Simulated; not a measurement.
# Timings for Ge2SbP3: PBEsol and r²SCAN

The system is a crystal of composition Ge2SbP3. A relaxation of cell and atoms at the r²SCAN+rVV10 level (6 atoms, 12×12×4 k mesh) finished in 2.6 min, on 2 threads of an Arm Neoverse N1. Every run below took under five minutes.

Starting cell: 6 atoms, space group P-3m1, edges of 3.725, 3.725 and 9.107 Å, angles of 90°, 90° and 120°, 18.24 Å³ per atom. Relaxation of cell and atoms, run with an electronic-structure code. Settings: plane waves to 500 eV with PAW; a 12×12×4 k mesh; no spin polarisation. r²SCAN+rVV10 took 2.6 min on 2 threads of an Arm Neoverse N1. Result: relaxed volume 18.45 Å³/atom, no gap.

Starting cell: 6 atoms, space group P1, edges of 3.720, 3.717 and 9.018 Å, angles of 91.1°, 88.2° and 119.8°, 18.03 Å³ per atom. Relaxation of cell and atoms, run with an electronic-structure code. Settings: plane waves to 420 eV with PAW; a 6×6×2 k mesh; no spin polarisation. PBEsol took 2.2 min on 2 threads of an Arm Neoverse V2. Result: relaxed volume 18.76 Å³/atom, no gap.

The r²SCAN+rVV10 run was launched with `dft run input.yaml --threads 2 --pin off --max-ram 2211MiB --backend cpu --events-out ev --progress --plain --runs-dir out`.

Times are wall-clock times, each measured once on a shared host, where other jobs can slow it. The times of the program are those of a development build of December 2026. Results belong to these settings; their convergence is not shown here.
